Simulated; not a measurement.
# The cost of calculations on CdCP2

The system is a crystal of composition CdCP2. A run at the HSE06 level (4 atoms, 4×4×4 k mesh) needed 15 s, on 4 threads of an Arm Neoverse V1.

Cell: 4 atoms, space group R3m, edges of 9.069 Å, angles of 18.3°, 15.98 Å³ per atom. Single points with forces and stress, run with an electronic-structure code. Settings: no spin polarisation.

| Method | Basis | k mesh | Gap (eV) | Pressure (GPa) | Largest force (eV/Å) | Wall time | Hardware | Notes |
| --- | --- | --- | --- | --- | --- | --- | --- | --- |
| PBE | PAW, 420 eV | 8×8×8 | none | 1.8 | 0.292 | 2.9 s | 4 threads, Arm Neoverse V1 |  |
| r²SCAN | PAW, 500 eV | 10×10×10 | none | 0.0 | 0.001 | 30 s | 2 threads, Intel Xeon Platinum 8259CL (Cascade Lake) | also bands on a path and fields on a grid |
| HSE06 | PAW, 420 eV | 4×4×4 | none | −1.5 | 0.426 | 15 s | 4 threads, Arm Neoverse V1 |  |

No ratio to PBE is drawn for r²SCAN or HSE06, since the runs differ in hardware or settings.

Starting cell: 4 atoms, space group R3m, edges of 9.239 Å, angles of 18°, 16.45 Å³ per atom. Relaxation of cell and atoms, computed with an electronic-structure code. Settings: plane waves to 500 eV with PAW; a 10×10×10 k mesh; no spin polarisation. r²SCAN took 2.0 min on 2 threads of an Intel Xeon Platinum 8259CL (Cascade Lake). Result: relaxed volume 15.98 Å³/atom, no gap.

The HSE06 run was launched with `dft run input.yaml --threads 4 --pin off --max-ram 3686MiB --backend cpu --events-out ev --progress --plain --runs-dir out`.

Times are wall-clock times, each measured once on a host shared with other jobs, which makes it rough. The program was a development build of December 2026, and later builds may differ in speed. The 4×4×4 mesh is coarse, and a denser one would cost more. Results belong to these settings; their convergence is not shown here.
